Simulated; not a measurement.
# How long does PBE0 take for Pt3H3?

Pt3H3 has 6 atoms, and is taken here with a charge of +1 and with spin multiplicity 1. A run at the PBE0-D4/def2-TZVP level (138 basis functions) finished in 2.8 s, on 4 threads of an Intel Xeon Platinum 8259CL (Cascade Lake), building on an earlier run. Every run below took under ten seconds.

Neighbour distances: Pt–Pt 2.44 to 2.63 Å, Pt–H 1.53 to 1.56 Å. Single points, computed with an electronic-structure code. Settings: def2-TZVP (138 functions); no search from other starts; core potential; started from an earlier run. Each run used 4 threads of an Intel Xeon Platinum 8259CL (Cascade Lake).

| Method | Energy (hartree) | HOMO–LUMO gap (eV) | Wall time |
| --- | --- | --- | --- |
| PBE-D4 | −359.69539 | 0.08 | 3.4 s |
| r²SCAN-D4 | −359.70590 | 0.27 | 4.5 s |
| PBE0-D4 | −359.50607 | 2.06 | 2.8 s |

No ratio to PBE-D4 is drawn for r²SCAN-D4 or PBE0-D4, because of a start from an earlier run.

The PBE0-D4 run was launched with `dft run in.yaml --threads 4 --pin off --events-out ev --progress --plain --max-ram 3916MiB`.

Times are wall-clock times, each measured once on a shared host, where other jobs can slow it. The program was a development build of December 2026, and later builds may differ in speed. Results belong to these settings; their convergence is not shown here.
